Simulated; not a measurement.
# How long does r²SCAN take for C4H4F?

C4H4F (SMILES [CH-]=C=C(C)F) has 9 atoms, and is taken here with a charge of −1 and with spin multiplicity 1. A run at the r²SCAN-D4/def2-SVPD level (135 basis functions) finished in 3.3 s, on 2 threads of an Intel Xeon at 2.5 GHz (Skylake/Cascade Lake). Every run below took under ten seconds.

Neighbour distances: C–F 1.46 Å, C–C 1.24 to 1.50 Å, C–H 1.08 to 1.11 Å. Single points, computed with an electronic-structure code. Hardware for each run: 2 threads of an Intel Xeon at 2.5 GHz (Skylake/Cascade Lake).

| Method | Basis | Energy (hartree) | Wall time | Notes |
| --- | --- | --- | --- | --- |
| r²SCAN-D4 | def2-SVPD (135 functions) | −254.26419 | 3.3 s | no search from other starts |
| HF | STO-3G (29 functions) | −249.66895 | 0.33 s |  |

No ratio is drawn from the two times, since the runs differ in settings.

The r²SCAN-D4/def2-SVPD run was launched with `dft run input.yaml --threads 2 --pin off --max-ram 4350MiB --events-out events.jsonl --progress --plain --runs-dir runs`.

Each time is the wall time of a single run on a host shared with other jobs, which makes it rough. The times of the program are those of a development build of December 2026. Unless noted, its times include a search for a lower state from other starts. The results hold for the settings shown, and need not be converged.
